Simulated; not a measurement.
# The cost of calculations on In12N12

In12N12 has 24 atoms, and is taken here as neutral and with spin multiplicity 3, which need not be its ground state. A run at the PBE0-D4/def2-SVP level (480 basis functions) took 17 s, on one NVIDIA H100 GPU and 2 threads of an AMD EPYC 7R13 (Zen 3). Every run below took under a minute.

Neighbour distances: In–In 2.97 to 3.55 Å, In–N 2.08 to 2.41 Å. Single points, run with an electronic-structure code. Settings: def2-SVP (480 functions); unrestricted; no search from other starts; density fitting; core potential. Each one ran with one NVIDIA H100 GPU and 2 threads of an AMD EPYC 7R13 (Zen 3).
- PBE-D4 (started from an earlier run): 12 s; energy −2937.46029 hartree
- PBE0-D4: 17 s; energy −2937.30611 hartree

No ratio is drawn from the two times, since the runs differ in settings.

The PBE0-D4 run was launched with `dft run in.yaml --threads 2 --pin off --events-out ev --progress --plain --max-ram 22528MiB --backend cuda --devices 0, --max-vram 18GiB`.

Each time is the wall time of a single run on a host shared with other jobs, which makes it rough. Other jobs may have used the GPU too. The program was a development build of December 2026, and later builds may differ in speed. The results hold for the settings shown, and need not be converged.
